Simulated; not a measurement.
# The cost of calculations on Li20H20

Li20H20 has 40 atoms, and is taken here as neutral and with spin multiplicity 3, which need not be its ground state. A run at the PBE0-D4/def2-TZVP level (400 basis functions) finished in 1.8 min, on 4 threads of an AMD EPYC 7R43 (Zen 3).

Neighbour distances: Li–Li 2.54 to 2.76 Å, Li–H 1.80 to 1.98 Å. Single points, computed with an electronic-structure code. Settings: def2-TZVP (400 functions); unrestricted; no search from other starts. Each one ran with 4 threads of an AMD EPYC 7R43 (Zen 3).
- PBE-D4 (started from an earlier run): 34 s; energy −162.29979 hartree
- PBE0-D4: 1.8 min; energy −162.39748 hartree

No cost ratio is given, since the runs differ in settings.

The PBE0-D4 run was launched with `dft run in.yaml --threads 4 --pin off --events-out ev --progress --plain --max-ram 6963MiB`.

Times are wall-clock times, each measured once on a host shared with other jobs, which makes it rough. The times of the program are those of a development build of December 2026. Results belong to these settings; their convergence is not shown here.
